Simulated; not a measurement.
# Timings for KH: PBE, r²SCAN and more

The system is a crystal of composition KH. A run at the r²SCAN level (2 atoms, 8×8×8 k mesh) took 3.1 s, on 1 thread of an Arm Neoverse V2, building on an earlier run. Every run below took under ten seconds.

Cell: 2 atoms, space group Fm-3m, edges of 4.028 Å, angles of 120°, 120° and 90.1°, 23.13 Å³ per atom. Single points, computed with an electronic-structure code. Settings: an 8×8×8 k mesh; no spin polarisation. Each run used 1 thread of an Arm Neoverse V2.

| Method | Basis | Gap (eV) | Pressure (GPa) | Wall time | Notes |
| --- | --- | --- | --- | --- | --- |
| PBE | PAW, 420 eV | 3.43 | – | 2.4 s | started from an earlier run; also bands on a path |
| PBEsol | PAW, 420 eV | 3.25 | −0.7 | 8.3 s | also forces, stress, bands on a path, DOS, Bader charges, populations and fields on a grid |
| r²SCAN | PAW, 500 eV | 3.88 | – | 3.1 s | started from an earlier run; also analysis of states |

No ratio to PBE is drawn for r²SCAN, since the runs differ in settings.

The r²SCAN run was launched with `dft run input.yaml --threads 1 --pin off --max-ram 3072MiB --backend cpu --events-out ev --progress --plain --runs-dir out`.

Each time is the wall time of a single run on a host shared with other jobs, which makes it rough. The times of the program are those of a development build of December 2026. Gaps are read on the k mesh, which can miss the band edges. The results hold for the settings shown, and need not be converged.
